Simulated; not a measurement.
# The cost of calculations on Si48C46Sb

The system is a supercell of composition Si48C46Sb. A run at the HSE06 level (95 atoms, 1×1×1 shifted k mesh) needed 12 min, on 7 threads of an Arm Neoverse V2.

Cell: 95 atoms, edges of 9.234, 10.663 and 10.076 Å, angles of 90°, 10.44 Å³ per atom. Single point with forces, populations and analysis of states, run with an electronic-structure code. Settings: plane waves to 420 eV with PAW; a 1×1×1 shifted k mesh; spin-polarised; symmetry off. HSE06 took 12 min on 7 threads of an Arm Neoverse V2. Result: largest force 0.237 eV/Å.

At one k point in this cell, the results of HSE06 may be off.

Starting cell: 95 atoms, edges of 9.234, 10.663 and 10.076 Å, angles of 90°, 10.44 Å³ per atom. Its atoms' positions may differ from those above. Relaxation of the atoms, computed with an electronic-structure code. Further output: populations. Settings: plane waves to 420 eV with PAW; a 1×1×1 shifted k mesh; spin-polarised; symmetry off. PBEsol took 2.9 min on 7 threads of an Arm Neoverse V2. Result: gap 0.38 eV, net moment 1.00 μB.

Each time is the wall time of a single run on a host shared with other jobs, which makes it rough. The times of the program are those of a development build of December 2026. With spin, its times can include a search for a lower state. Gaps lie between the cell's highest filled and lowest empty level on the k mesh. Results belong to these settings; their convergence is not shown here.
